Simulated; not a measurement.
# What HF and r²SCAN cost for C4HF

C4HF has 6 atoms, and is taken here as neutral and with spin multiplicity 1. A run at the r²SCAN-D4/def2-SVP level (75 basis functions) took 0.83 s, on 2 threads of an Intel Xeon at 2.7 GHz. Every run below took under ten seconds.

Neighbour distances: C–C 1.42 to 1.56 Å, F–H 0.93 Å. No bond of normal length joins C4 and HF, which come within 2.87 Å. Single points, run with an electronic-structure code. Each run used 2 threads of an Intel Xeon at 2.7 GHz.
- r²SCAN-D4 (def2-SVP, 75 functions; no search from other starts): 0.83 s; energy −252.16463 hartree
- HF (STO-3G, 26 functions): 0.17 s; energy −247.74170 hartree

No cost ratio is given, since the runs differ in settings.

The r²SCAN-D4/def2-SVP run was launched with `dft run input.yaml --threads 2 --pin off --max-ram 4350MiB --events-out events.jsonl --progress --plain --runs-dir runs`.

Times are wall-clock times, each measured once on a shared host, where other jobs can slow it. The times of the program are those of a development build of December 2026. Unless noted, its times include a search for a lower state from other starts. The results hold for the settings shown, and need not be converged.
